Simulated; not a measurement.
# The cost of calculations on SiNH5O3

SiNH5O3 has 10 atoms, and is taken here with a charge of +1 and with spin multiplicity 2. A run at the B97/x2c-TZVPPall level (236 basis functions) needed 5.5 s, on 4 threads of an AMD EPYC 9R45 (Zen 5). Every run below took under a minute.

Neighbour distances: Si–O 1.63 to 1.64 Å, Si–N 1.70 Å, O–H 0.96 Å, N–H 1.01 Å. Single points with forces, run with an electronic-structure code. Hardware for each run: 4 threads of an AMD EPYC 9R45 (Zen 5).
- RPBE-D3(BJ)-ATM (aug-pcseg-2, 349 functions; unrestricted): 13 s; energy −572.90769 hartree
- B97 (x2c-TZVPPall, 236 functions; unrestricted): 5.5 s; energy −573.56314 hartree
- CAM-B3LYP-D4 (def2-SVPD, 153 functions; restricted open-shell): 2.4 s; energy −572.37672 hartree

No ratio to RPBE-D3(BJ)-ATM/aug-pcseg-2 is drawn for B97/x2c-TZVPPall or CAM-B3LYP-D4/def2-SVPD, since the runs differ in settings.

The B97/x2c-TZVPPall run was launched with `dft run in.yaml --threads 4 --pin off --events-out ev --progress --plain --max-ram 10444MiB`.

Times are wall-clock times, each measured once on a shared host, where other jobs can slow it. The program was a development build of December 2026, and later builds may differ in speed. Unless noted, its times include a search for a lower state from other starts. The results hold for the settings shown, and need not be converged.
